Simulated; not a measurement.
# What PBE and PBE0 cost for B5

B5 has 5 atoms, and is taken here as neutral and with spin multiplicity 2. A run at the PBE0-D4/def2-TZVP level (155 basis functions) needed 2.1 s, on 4 threads of an AMD EPYC 9R45 (Zen 5), building on an earlier run. Every run below took under ten seconds.

Neighbour distances: B–B 1.56 to 1.57 Å. Single points, run with an electronic-structure code. Settings: def2-TZVP (155 functions); unrestricted; no search from other starts; started from an earlier run. Each run used 4 threads of an AMD EPYC 9R45 (Zen 5).

| Method | Energy (hartree) | Wall time |
| --- | --- | --- |
| PBE-D4 | −123.76961 | 1.9 s |
| r²SCAN-D4 | −123.87461 | 9.5 s |
| PBE0-D4 | −123.77552 | 2.1 s |

No ratio to PBE-D4 is drawn for r²SCAN-D4 or PBE0-D4, because of a start from an earlier run. ⟨S²⟩ of the unrestricted determinant reaches 0.90, against 0.75 for a pure spin state.

The PBE0-D4 run was launched with `dft run in.yaml --threads 4 --pin off --events-out ev --progress --plain --max-ram 3916MiB`.

Times are wall-clock times, each measured once on a shared host, where other jobs can slow it. The program was a development build of December 2026, and later builds may differ in speed. Results belong to these settings; their convergence is not shown here.
